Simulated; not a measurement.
# CH6AlF at 11 levels of theory: results, times and hardware

CH6AlF has 9 atoms, and is taken here as neutral and with spin multiplicity 1. A run at the CCSD(T)/def2-TZVPP level (188 basis functions) needed 38 s, on 4 threads of an AMD EPYC. Every run below took under a minute.

Neighbour distances include: Al–F 2.13 Å, Al–C 1.97 Å, Al–H 1.59 Å, F–H 0.93 Å. The geometry need not be a minimum. Single points, run with an electronic-structure code. Hardware for each run: 4 threads of an AMD EPYC.

| Method | Basis | Energy (hartree) | Correlation energy (hartree) | HOMO–LUMO gap (eV) | Wall time | Notes |
| --- | --- | --- | --- | --- | --- | --- |
| BLYP-D4 | def2-TZVPP (188 functions) | −384.02177 | – | – | 3.9 s |  |
| PBE-D4 | def2-TZVPP (188 functions) | −383.75230 | – | – | 4.3 s |  |
| B97M-V | def2-TZVPP (188 functions) | −383.96289 | – | – | 10 s |  |
| r²SCAN-D4 | def2-TZVPP (188 functions) | −383.95416 | – | – | 6.0 s |  |
| B3LYP-D4 | def2-TZVPP (188 functions) | −384.09152 | – | – | 5.0 s |  |
| PBE0-D4 | def2-TZVPP (188 functions) | −383.78765 | – | 7.35 | 4.7 s |  |
| ωB97M-V | def2-TZVPP (188 functions) | −383.97002 | – | – | 8.5 s |  |
| B2PLYP | def2-TZVPP (188 functions) | −383.83739 | – | – | 5.5 s | 7 frozen orbitals |
| MP2 | def2-QZVPP (364 functions) | −383.38281 | −0.59007 | – | 17 s | 7 frozen orbitals |
| RPA@PBE | def2-TZVPP (188 functions) | −383.66539 | −0.92194 | – | 5.5 s | 7 frozen orbitals |
| CCSD(T) | def2-TZVPP (188 functions) | −383.37599 | −0.59741 | – | 38 s | 7 frozen orbitals |

At the same numerical settings on the same kind of machine, B2PLYP/def2-TZVPP took about 1.4 times as long as BLYP-D4/def2-TZVPP, RPA@PBE/def2-TZVPP about 1.4 times and CCSD(T)/def2-TZVPP about 9.7 times. No ratio to BLYP-D4/def2-TZVPP is drawn for MP2/def2-QZVPP, since the runs differ in settings.

The CCSD(T)/def2-TZVPP run was launched with `dft run in.yaml --threads 4 --pin off --events-out ev --progress --plain --max-ram 9574MiB`.

Each time is the wall time of a single run on a shared host, where other jobs can slow it. The program was a development build of December 2026, and later builds may differ in speed. Unless noted, its times include a search for a lower state from other starts. Results belong to these settings; their convergence is not shown here.
